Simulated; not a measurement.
# How long does CCSD(T) take for CH3BBrF?

CH3BBrF has 7 atoms, and is taken here as neutral and with spin multiplicity 1. A run at the CCSD(T)/def2-TZVPP level (183 basis functions) took 69 s, on 4 threads of an Intel Xeon at 2.5 GHz. Every run below took under five minutes.

Neighbour distances: B–F 1.28 Å, B–C 1.40 Å, Br–H 1.55 Å, C–H 1.08 to 1.09 Å. No bond of normal length joins CH2BF and HBr, which come within 1.79 Å. The geometry comes from a search for a transition state. Single points, run with an electronic-structure code. Each run used 4 threads of an Intel Xeon at 2.5 GHz.

| Method | Basis | Energy (hartree) | Correlation energy (hartree) | HOMO–LUMO gap (eV) | Wall time | Notes |
| --- | --- | --- | --- | --- | --- | --- |
| BLYP-D4 | def2-TZVPP (183 functions) | −2738.81411 | – | – | 3.2 s |  |
| PBE-D4 | def2-TZVPP (183 functions) | −2738.24447 | – | – | 2.6 s |  |
| B97M-V | def2-TZVPP (183 functions) | −2738.32832 | – | – | 9.1 s |  |
| r²SCAN-D4 | def2-TZVPP (183 functions) | −2738.71979 | – | – | 4.8 s |  |
| HF | STO-3G (36 functions) | −2706.13173 | – | – | 0.30 s |  |
| B3LYP-D4 | def2-TZVPP (183 functions) | −2738.85852 | – | – | 4.2 s |  |
| PBE0-D4 | def2-TZVPP (183 functions) | −2738.33809 | – | 6.15 | 4.5 s |  |
| ωB97M-V | def2-TZVPP (183 functions) | −2738.60838 | – | – | 9.6 s |  |
| PBE-QIDH | def2-TZVPP (183 functions) | −2737.99911 | – | – | 8.5 s | 12 frozen orbitals |
| MP2 | def2-QZVPP (350 functions) | −2737.41921 | −1.17066 | – | 21 s | 12 frozen orbitals |
| RPA@PBE | def2-TZVPP (183 functions) | −2737.39917 | −1.25848 | – | 6.5 s | 12 frozen orbitals |
| CCSD(T) | def2-TZVPP (183 functions) | −2737.05276 | −0.86124 | – | 69 s | 12 frozen orbitals |

On like hardware and at like settings, PBE-QIDH/def2-TZVPP took about 3.2 times as long as PBE-D4/def2-TZVPP, RPA@PBE/def2-TZVPP about 2.5 times and CCSD(T)/def2-TZVPP about 26 times. No ratio to PBE-D4/def2-TZVPP is drawn for MP2/def2-QZVPP, since the runs differ in settings.

Another geometry was used too. Neighbour distances: B–Br 1.92 Å, B–F 1.32 Å, B–C 1.55 Å, C–H 1.09 to 1.10 Å. Single points, computed with an electronic-structure code. Each one ran with 1 thread of an Arm Neoverse N1.

| Method | Basis | Energy (hartree) | Correlation energy (hartree) | HOMO–LUMO gap (eV) | Dipole (D) | Wall time | Notes |
| --- | --- | --- | --- | --- | --- | --- | --- |
| SVWN5 | def2-SVP (89 functions) | −2733.59334 | – | 5.34 | 1.61 | 9.3 s | also forces |
| CCSDT | STO-6G (36 functions) | −2723.03926 | −0.15531 | – | – | 17 s | no frozen orbitals; density fitting; low accuracy setting |

No cost ratio is given, since the runs differ in settings.

The CCSD(T)/def2-TZVPP run was launched with `dft run in.yaml --threads 4 --pin off --events-out ev --progress --plain --max-ram 9574MiB`.

Each time is the wall time of a single run on a host shared with other jobs, which makes it rough. The program was a development build of December 2026, and later builds may differ in speed. Unless noted, its times include a search for a lower state from other starts. The results hold for the settings shown, and need not be converged.
